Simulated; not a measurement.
# Timings for BaLaCo2O6: PBE and r²SCAN

The system is a crystal of composition BaLaCo2O6. A run at the r²SCAN level (10 atoms, 8×8×8 k mesh) finished in 58 min, on 4 threads of an Arm Neoverse N1.

Cell: 10 atoms, space group Fm-3m, edges of 5.490 Å, angles of 60°, 11.70 Å³ per atom. Single points with forces, stress and populations, computed with an electronic-structure code. Settings: spin-polarised. Hardware for each run: 4 threads of an Arm Neoverse N1.

| Method | Basis | k mesh | Gap (eV) | Pressure (GPa) | Net moment (μB) | Wall time |
| --- | --- | --- | --- | --- | --- | --- |
| PBE | PAW, 420 eV | 4×4×4 | none | 0.3 | 4.38 | 12 s |
| r²SCAN | PAW, 500 eV | 8×8×8 | none | −1.7 | 5.00 | 58 min |

No ratio is drawn from the two times, since the runs differ in settings.

The r²SCAN run was launched with `dft run input.yaml --threads 4 --pin off --max-ram 10240MiB --backend cpu --events-out ev --progress --plain --runs-dir out`.

Times are wall-clock times, each measured once on a host shared with other jobs, which makes it rough. The program was a development build of December 2026, and later builds may differ in speed. With spin, its times can include a search for a lower state. The results hold for the settings shown, and need not be converged.
